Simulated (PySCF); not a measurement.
# How long does B3LYP take for CH7AsBP?

CH7AsBP (SMILES CB(P)[AsH2]) has 11 atoms, and is taken here as neutral and with spin multiplicity 1. An NMR calculation at the B3LYP/pcSseg-2 level (276 basis functions) took 31 s in PySCF, on 1 thread of an Arm Neoverse V1.

Neighbour distances include: B–As 2.03 Å, B–P 1.89 Å, B–C 1.57 Å, As–H 1.52 Å. NMR calculations, run with PySCF 2.14.0 (with in-house routines). Settings: pcSseg-2 (276 functions); density fitting. Each run used 1 thread of an Arm Neoverse V1.
- OPBE: 44 s; mean C shielding 165.2 ppm, mean H shielding 28.46 ppm, HOMO–LUMO gap 3.80 eV
- PBE: 45 s; mean C shielding 159.9 ppm, mean H shielding 28.47 ppm, HOMO–LUMO gap 3.73 eV
- B3LYP: 31 s; mean C shielding 161.5 ppm, mean H shielding 28.84 ppm, HOMO–LUMO gap 5.29 eV
- PBE0: 33 s; mean C shielding 165.6 ppm, mean H shielding 28.61 ppm, HOMO–LUMO gap 5.66 eV
- WP04: 33 s; mean C shielding 155.8 ppm, mean H shielding 29.37 ppm, HOMO–LUMO gap 4.87 eV

On like hardware and at like settings, PBE0 took about 0.73 times as long as PBE. A ratio under one can come from fewer iterations or a quieter host.

Each time is the wall time of a single run on a host shared with other jobs, which makes it rough. The results hold for the settings shown, and need not be converged.
